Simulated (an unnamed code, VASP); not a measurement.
# Timings for BAs: PBE, PBE0 and more

The system is a periodic cell of composition BAs. A run at the PBE0 level (64 atoms, 1×1×1 shifted k mesh) finished in 47 s in the unnamed code, on one NVIDIA H100 GPU and 2 threads of an AMD EPYC 7R13 (Zen 3).

Cell: 64 atoms, space group F-43m, edges of 9.536 Å, angles of 90°, 13.55 Å³ per atom. Single points with forces, populations and analysis of states, computed with the unnamed code. Settings: plane waves to 420 eV with PAW; a 1×1×1 shifted k mesh; no spin polarisation; symmetry off. Each one ran with one NVIDIA H100 GPU and 2 threads of an AMD EPYC 7R13 (Zen 3).

| Method | Gap (eV) | Largest force (eV/Å) | Wall time |
| --- | --- | --- | --- |
| LDA | 2.01 | 0.054 | 10 s |
| PBE | 2.07 | 0.050 | 9.9 s |
| PBE0 | – | 0.063 | 47 s |

No ratio to PBE is drawn for PBE0, because of a GPU on a shared host. At one k point in this cell, the results of PBE0 may be off.

Another cell: 64 atoms, space group F-43m, edges of 9.537 Å, angles of 90°, 13.55 Å³ per atom. Single points, run with VASP 6.6.1. Settings: no spin polarisation. Hardware for each run: one NVIDIA H100 GPU and 1 MPI rank on an AMD EPYC 7R13 (Zen 3).

| Method | Basis | k mesh | Gap (eV) | Pressure (GPa) |
| --- | --- | --- | --- | --- |
| PBEsol | PAW (As, B), 500 eV | 1×1×1 shifted | 3.45 | 0.9 |
| r²SCAN | PAW (As, B), 550 eV | 1×1×1 | 1.58 | 2.8 |

The PBE0 run was launched with `dft run in.yaml --threads 2 --pin off --max-ram 19000MiB --runs-dir r --events-out ev --progress --plain --backend cuda --devices 0, --max-vram 18GiB`.

Times are wall-clock times, each measured once on a host shared with other jobs, which makes it rough. Other jobs may have used the GPU too. The times of the unnamed code are those of a development build of December 2026. Gaps are read on the k mesh, which can miss the band edges. The results hold for the settings shown, and need not be converged.
